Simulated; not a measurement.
ZnO5: results and run times by method

The system is a crystal of composition ZnO5. A run at the r²SCAN level (6 atoms, 12×12×4 k mesh) took 1.7 min, on 1 thread of an Intel Xeon Platinum 8488C (Sapphire Rapids). Every run below took under five minutes.

Cell: 6 atoms, space group P3m1, edges of 3.300, 3.300 and 12.438 Å, angles of 90°, 90° and 120°, 19.55 Å³ per atom. Single points with forces, stress and populations, run with an electronic-structure code. Settings: spin-polarised.

Method  Basis        k mesh   Gap (eV)  Pressure (GPa)  Largest force (eV/Å)  Wall time  Hardware
PBE     PAW, 420 eV  6×6×2    0.36      0.0             0.047                 3.2 s      4 threads, Intel Xeon Platinum 8488C (Sapphire Rapids)
r²SCAN  PAW, 500 eV  12×12×4  0.54      −2.4            0.887                 1.7 min    1 thread, Intel Xeon Platinum 8488C (Sapphire Rapids)

No cost ratio is given, since the runs differ in hardware and settings.

The r²SCAN run was launched with:
    dft run input.yaml --threads 1 --pin off --max-ram 2560MiB --backend cpu --events-out ev --progress --plain --runs-dir out

Times are wall-clock times, each measured once on a host shared with other jobs, which makes it rough. The times of the program are those of a development build of December 2026. With spin, its times can include a search for a lower state. Gaps are read on the k mesh, which can miss the band edges. Some runs may not have reached the lowest state. The results hold for the settings shown, and need not be converged.
